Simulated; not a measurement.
What PBEsol and HSE06 cost for MgAl48N48

The system is a supercell of composition MgAl48N48 with a charge of −1 per cell. A run at the HSE06 level (97 atoms, 1×1×1 shifted k mesh) finished in 28 s, on one NVIDIA GB200 GPU and 8 threads of an Arm Neoverse V2.

Cell: 97 atoms, edges of 9.341, 10.787 and 9.967 Å, angles of 90°, 10.35 Å³ per atom. Single point with forces, populations and analysis of states, computed with an electronic-structure code. Settings: plane waves to 420 eV with PAW; a 1×1×1 shifted k mesh; spin-polarised; symmetry off. HSE06 took 28 s on one NVIDIA GB200 GPU and 8 threads of an Arm Neoverse V2. Result: gap 0.32 eV, largest force 0.300 eV/Å, net moment 1.00 μB.

At one k point in this cell, the results of HSE06 may be off.

Starting cell: 97 atoms, edges of 9.341, 10.787 and 9.967 Å, angles of 90°, 10.35 Å³ per atom. Its atoms' positions may differ from those above. Relaxation of the atoms, computed with an electronic-structure code. Further output: populations. Settings: plane waves to 420 eV with PAW; a 1×1×1 shifted k mesh; spin-polarised; symmetry off. PBEsol took 12 s on one NVIDIA GB200 GPU and 8 threads of an Arm Neoverse V2. Result: gap 0.07 eV, net moment 0.94 μB.

The HSE06 run was launched with:
    dft run in.yaml --threads 8 --pin off --max-ram 118750MiB --runs-dir r --events-out ev --progress --plain --backend cuda --devices 0, --max-vram 170GiB

Times are wall-clock times, each measured once on a shared host, where other jobs can slow it. Other jobs may have used the GPU too. The program was a development build of December 2026, and later builds may differ in speed. With spin, its times can include a search for a lower state. Gaps lie between the cell's highest filled and lowest empty level on the k mesh. The results hold for the settings shown, and need not be converged.
